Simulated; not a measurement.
# Timings for Ga31SbAs32: PBEsol and HSE06

The system is a supercell of composition Ga31SbAs32 with a charge of +2 per cell. A run at the HSE06 level (64 atoms, 1×1×1 shifted k mesh) finished in 39 s, on one NVIDIA GB200 GPU and 8 threads of an Arm Neoverse V2.

Cell: 64 atoms, edges of 11.320 Å, angles of 90°, 22.67 Å³ per atom. Single point with forces, populations and analysis of states, run with an electronic-structure code. Settings: plane waves to 420 eV with PAW; a 1×1×1 shifted k mesh; no spin polarisation; symmetry off. HSE06 took 39 s on one NVIDIA GB200 GPU and 8 threads of an Arm Neoverse V2. Result: largest force 0.196 eV/Å.

At one k point in this cell, the results of HSE06 may be off.

Starting cell: 64 atoms, edges of 11.320 Å, angles of 90°, 22.67 Å³ per atom. Its atoms' positions may differ from those above. Relaxation of the atoms, run with an electronic-structure code. Further output: populations. Settings: plane waves to 420 eV with PAW; a 1×1×1 shifted k mesh; no spin polarisation; symmetry off. PBEsol took 4.7 s on one NVIDIA GB200 GPU and 8 threads of an Arm Neoverse V2. Result: gap 0.88 eV.

The HSE06 run was launched with `dft run in.yaml --threads 8 --pin off --max-ram 118750MiB --runs-dir r --events-out ev --progress --plain --backend cuda --devices 0, --max-vram 170GiB`.

Times are wall-clock times, each measured once on a host shared with other jobs, which makes it rough. Other jobs may have used the GPU too. The times of the program are those of a development build of December 2026. Gaps lie between the cell's highest filled and lowest empty level on the k mesh. Results belong to these settings; their convergence is not shown here.
